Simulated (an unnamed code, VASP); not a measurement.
# NaScI4: results and run times by method

The system is a crystal of composition NaScI4. A relaxation of cell and atoms at the r²SCAN+rVV10 level (6 atoms, 6×6×6 k mesh) finished in 6.1 min in the unnamed code, on 2 threads of an AMD EPYC 7R13 (Zen 3).

Starting cell: 6 atoms, space group I-4, edges of 7.739 Å, angles of 127.9°, 127.9° and 76.8°, 46.73 Å³ per atom. Relaxation of cell and atoms, run with the unnamed code. Settings: plane waves to 500 eV with PAW; a 6×6×6 k mesh; no spin polarisation. r²SCAN+rVV10 took 6.1 min on 2 threads of an AMD EPYC 7R13 (Zen 3). Result: relaxed volume 45.04 Å³/atom, gap 3.31 eV.

The cell is the same as at the start above. Single point with forces and stress, run with VASP 6.6.1. Settings: plane waves to 500 eV with PAW (I, Na_pv, Sc_sv); a 4×4×4 k mesh; no spin polarisation; PBEsol. Result: gap 2.95 eV, pressure 0.1 GPa, largest force 0.016 eV/Å.

The r²SCAN+rVV10 run was launched with `dft run input.yaml --threads 2 --pin off --max-ram 20275MiB --backend cpu --events-out ev --progress --plain --runs-dir out`.

Times are wall-clock times, each measured once on a shared host, where other jobs can slow it. The times of the unnamed code are those of a development build of December 2026. Gaps are read on the k mesh, which can miss the band edges. Results belong to these settings; their convergence is not shown here.
